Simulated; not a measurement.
The cost of calculations on C2H8BNNa

C2H8BNNa has 13 atoms, and is taken here with a charge of +1 and with spin multiplicity 1. A run at the r²SCAN-D4/def2-SVP level (111 basis functions) took 2.4 s, on 2 threads of an Arm Neoverse V1. Every run below took under ten seconds.

Neighbour distances include: Na–C 2.87 to 2.98 Å, Na–B 2.42 Å, C–N 1.48 Å, C–C 1.51 Å. Single points, run with an electronic-structure code. Each run used 2 threads of an Arm Neoverse V1.

Method     Basis                     Energy (hartree)  Wall time  Notes
r²SCAN-D4  def2-SVP (111 functions)  −322.43110        2.4 s      no search from other starts
HF         STO-3G (37 functions)     −317.40162        0.18 s

No cost ratio is given, since the runs differ in settings.

The r²SCAN-D4/def2-SVP run was launched with:
    dft run input.yaml --threads 2 --pin off --max-ram 4350MiB --events-out events.jsonl --progress --plain --runs-dir runs

Times are wall-clock times, each measured once on a shared host, where other jobs can slow it. The times of the program are those of a development build of December 2026. Unless noted, its times include a search for a lower state from other starts. Results belong to these settings; their convergence is not shown here.
